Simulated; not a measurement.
# The cost of calculations on MgNHS

MgNHS has 4 atoms, and is taken here as neutral and with spin multiplicity 1. A run at the r²SCAN-D4/def2-SVP level (55 basis functions) finished in 2.1 s, on 1 thread of an Intel Xeon at 2.5 GHz (Skylake/Cascade Lake). Every run below took under ten seconds.

Neighbour distances: Mg–S 2.31 Å, N–S 1.59 Å, N–H 1.03 Å. Single points, run with an electronic-structure code. Each one ran with 1 thread of an Intel Xeon at 2.5 GHz (Skylake/Cascade Lake).

| Method | Basis | Energy (hartree) | Wall time | Notes |
| --- | --- | --- | --- | --- |
| r²SCAN-D4 | def2-SVP (55 functions) | −653.22505 | 2.1 s | no search from other starts |
| HF | STO-3G (24 functions) | −644.43208 | 0.28 s |  |

No ratio is drawn from the two times, since the runs differ in settings.

The r²SCAN-D4/def2-SVP run was launched with `dft run input.yaml --threads 1 --pin off --max-ram 2610MiB --events-out events.jsonl --progress --plain --runs-dir runs`.

Times are wall-clock times, each measured once on a shared host, where other jobs can slow it. The program was a development build of December 2026, and later builds may differ in speed. Unless noted, its times include a search for a lower state from other starts. Results belong to these settings; their convergence is not shown here.
